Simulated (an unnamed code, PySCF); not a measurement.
# The cost of calculations on C5H9O

C5H9O (SMILES C=C([CH+]C)OC) has 15 atoms, and is taken here with a charge of +1 and with spin multiplicity 1. An NMR calculation at the PBE0/pcSseg-1 level (147 basis functions) finished in PySCF.

Neighbour distances: C–O 1.33 to 1.42 Å, C–C 1.37 to 1.43 Å, C–H 1.08 to 1.10 Å. Single points, computed with the unnamed code. Hardware for each run: 2 threads of an Intel Xeon.
- r²SCAN-D4 (def2-SVP, 129 functions; no search from other starts): 2.8 s; energy −270.47612 hartree
- HF (STO-3G, 39 functions): 0.65 s; energy −265.82282 hartree

No cost ratio is given, since the runs differ in settings.

Neighbour distances: C–O 1.33 to 1.42 Å, C–C 1.37 to 1.43 Å, C–H 1.08 to 1.10 Å. NMR calculation, computed with PySCF 2.14.0 (with in-house routines). Settings: pcSseg-1 (147 functions); density fitting; continuum solvent, cyclohexane; PBE0. Result: mean C shielding 45.7 ppm, mean H shielding 25.91 ppm, HOMO–LUMO gap 3.71 eV.

The r²SCAN-D4/def2-SVP run was launched with `dft run input.yaml --threads 2 --pin off --max-ram 4350MiB --events-out events.jsonl --progress --plain --runs-dir runs`.

Times are wall-clock times, each measured once on a shared host, where other jobs can slow it. The unnamed code was a development build of December 2026, and later builds may differ in speed. Unless noted, its times include a search for a lower state from other starts. The results hold for the settings shown, and need not be converged.
